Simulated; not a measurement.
# GeSiH4F: results and run times by method

GeSiH4F has 7 atoms, and is taken here with a charge of +1 and with spin multiplicity 1. A run at the r²SCAN-D4/def2-SVP level (84 basis functions) finished in 1.1 s, on 1 thread of an Intel Xeon 6975P-C (Granite Rapids). Every run below took under ten seconds.

Neighbour distances: Ge–Si 2.65 Å, Ge–F 1.78 Å, Si–H 1.49 Å. No bond of normal length joins GeSiH2F, H and H, which come within 0.84 Å. Single points, run with an electronic-structure code. Each run used 1 thread of an Intel Xeon 6975P-C (Granite Rapids).

| Method | Basis | Energy (hartree) | HOMO–LUMO gap (eV) | Wall time | Notes |
| --- | --- | --- | --- | --- | --- |
| r²SCAN-D4 | def2-SVP (84 functions) | −2467.87878 | 2.60 | 1.1 s | no search from other starts |
| HF | STO-3G (36 functions) | −2437.41721 | – | 0.16 s |  |

No ratio is drawn from the two times, since the runs differ in settings.

The r²SCAN-D4/def2-SVP run was launched with `dft run input.yaml --threads 1 --pin off --max-ram 2610MiB --events-out events.jsonl --progress --plain --runs-dir runs`.

Each time is the wall time of a single run on a host shared with other jobs, which makes it rough. The times of the program are those of a development build of December 2026. Unless noted, its times include a search for a lower state from other starts. The results hold for the settings shown, and need not be converged.
